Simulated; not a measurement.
# CH3CuNSe: results and run times by method

CH3CuNSe (SMILES [CuH-][NH]C=[Se]) has 7 atoms, and is taken here with a charge of −1 and with spin multiplicity 3, which need not be its ground state. A run at the PBE0/def2-TZVPD level (206 basis functions) finished in 38 s, on 2 threads of an Arm Neoverse V2.

Neighbour distances include: C–Se 1.84 Å, Cu–N 1.91 Å, C–N 1.30 Å, Cu–H 1.53 Å. Single point, computed with an electronic-structure code. Settings: def2-TZVPD (206 functions); unrestricted. PBE0 took 38 s on 2 threads of an Arm Neoverse V2. Result: energy −4136.10679 hartree.

Another geometry was used too. Neighbour distances include: C–Se 1.84 Å, Cu–N 1.86 Å, C–N 1.29 Å, Cu–H 1.47 Å. Single point, run with an electronic-structure code. Settings: def2-SVPD (139 functions); unrestricted; no search from other starts. r²SCAN-D4 took 12 s on 2 threads of an Arm Neoverse V2. Result: energy −4136.05618 hartree.

The PBE0/def2-TZVPD run was launched with `dft run input.yaml --threads 2 --pin off --max-ram 4350MiB --events-out events.jsonl --progress --plain --runs-dir runs`.

Times are wall-clock times, each measured once on a shared host, where other jobs can slow it. The times of the program are those of a development build of December 2026. Unless noted, its times include a search for a lower state from other starts. Results belong to these settings; their convergence is not shown here.
